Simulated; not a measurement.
# How long does CCSD(T) take for Si2H2F2?

Si2H2F2 has 6 atoms, and is taken here as neutral and with spin multiplicity 1. A run at the CCSD(T)/def2-SVPD level (110 basis functions) needed 23 s, on 1 thread of an Intel Xeon at 2.5 GHz (Skylake/Cascade Lake).

Neighbour distances: Si–Si 2.23 Å, Si–F 1.62 to 1.65 Å, Si–H 1.48 Å. Single points, run with an electronic-structure code. Settings: def2-SVPD (110 functions). Each run used 1 thread of an Intel Xeon at 2.5 GHz (Skylake/Cascade Lake).

| Method | Energy (hartree) | Correlation energy (hartree) | Wall time | Notes |
| --- | --- | --- | --- | --- |
| BLYP-D3(BJ) | −779.56854 | – | 3.6 s |  |
| PBEsol-D4 | −777.43408 | – | 3.6 s |  |
| B97M-V | −779.34027 | – | 14 s |  |
| CAM-B3LYP-D3(BJ) | −779.53378 | – | 6.6 s |  |
| revPBE0 | −779.35503 | – | 5.4 s |  |
| ωB97M-V | −779.47596 | – | 17 s |  |
| B2PLYP | −779.17708 | – | 9.6 s | 12 frozen orbitals |
| RPA@PBE | −778.46648 | −0.93833 | 8.1 s | 12 frozen orbitals |
| CCSD(T) | −778.21834 | −0.63819 | 23 s | 12 frozen orbitals |

With matching settings and hardware, ωB97M-V took about 4.7 times as long as BLYP-D3(BJ), B2PLYP about 2.7 times and RPA@PBE about 2.2 times. No ratio to BLYP-D3(BJ) is drawn for B97M-V or CCSD(T), since the runs differ in settings.

The CCSD(T) run was launched with `dft run molecule.yaml --threads 1 --pin off --max-ram 2610MiB --events-out events.jsonl --progress --plain --runs-dir runs`.

Each time is the wall time of a single run on a host shared with other jobs, which makes it rough. The times of the program are those of a development build of December 2026. Unless noted, its times include a search for a lower state from other starts. The results hold for the settings shown, and need not be converged.
